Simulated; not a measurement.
BGeH3F2: results and run times by method

BGeH3F2 has 7 atoms, and is taken here with a charge of −1 and with spin multiplicity 2. A run at the PBE-QIDH/aug-cc-pVTZ level (266 basis functions) took 2.2 min, on 2 threads of an Arm Neoverse V1. Every run below took under five minutes.

Neighbour distances include: Ge–F 1.61 Å, B–Ge 1.92 Å, B–F 1.21 Å, Ge–H 1.42 Å. The geometry need not be a minimum. Single point, computed with an electronic-structure code. Settings: STO-3G (36 functions); unrestricted. revPBE took 6.5 s on 2 threads of an Arm Neoverse V1. Result: energy −2275.74008 hartree.

Another geometry was used too. Neighbour distances: Ge–F 2.19 Å, B–F 1.64 Å. No bond of normal length joins its 5 pieces, which come within 1.50 Å. The geometry need not be a minimum. Single point with forces, computed with an electronic-structure code. Settings: aug-cc-pVTZ (266 functions); unrestricted. PBE-QIDH (12 frozen orbitals) took 2.2 min on 2 threads of an Arm Neoverse V1. Result: energy −2302.50484 hartree.

The PBE-QIDH/aug-cc-pVTZ run was launched with:
    dft run in.yaml --threads 2 --pin off --events-out ev --progress --plain --max-ram 4352MiB

Each time is the wall time of a single run on a host shared with other jobs, which makes it rough. The program was a development build of December 2026, and later builds may differ in speed. Unless noted, its times include a search for a lower state from other starts. Results belong to these settings; their convergence is not shown here.
